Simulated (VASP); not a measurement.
# The cost of calculations on MgZn3O4

The system is an interface cell of composition MgZn3O4. A run at the HSE06 level (8 atoms, 4×4×1 k mesh) took 36 min in VASP, with 1 MPI rank on an Intel Xeon Platinum 8259CL (Cascade Lake).

Cell: 8 atoms, edges of 3.230, 3.230 and 10.402 Å, angles of 90°, 90° and 120°. Single points with forces and stress, computed with VASP 6.6.1. Settings: no spin polarisation. Hardware for each run: 1 MPI rank on an Intel Xeon Platinum 8259CL (Cascade Lake).

| Method | Basis | k mesh | Gap (eV) | Largest force (eV/Å) | Wall time | Notes |
| --- | --- | --- | --- | --- | --- | --- |
| PBEsol | PAW (Mg, O, Zn), 520 eV | 6×6×2 | 1.11 | 0.069 | 97 s |  |
| r²SCAN | PAW (Mg, O, Zn), 580 eV | 4×4×1 | 1.66 | 0.173 | 2.9 min |  |
| HSE06 | PAW (Mg, O, Zn), 520 eV | 4×4×1 | 2.92 | 0.195 | 36 min | also fields on a grid |

No ratio to PBEsol is drawn for r²SCAN or HSE06, since the runs differ in settings. The times of r²SCAN and HSE06 include a first step with PBE, which took 53 s and 45 s.

Each step of the HSE06 run was launched with `mpirun -np 1 vasp_std > vasp.out`.

Each time is the wall time of a single run on a shared host, where other jobs can slow it. Gaps lie between the cell's highest filled and lowest empty level on the k mesh. The results hold for the settings shown, and need not be converged.
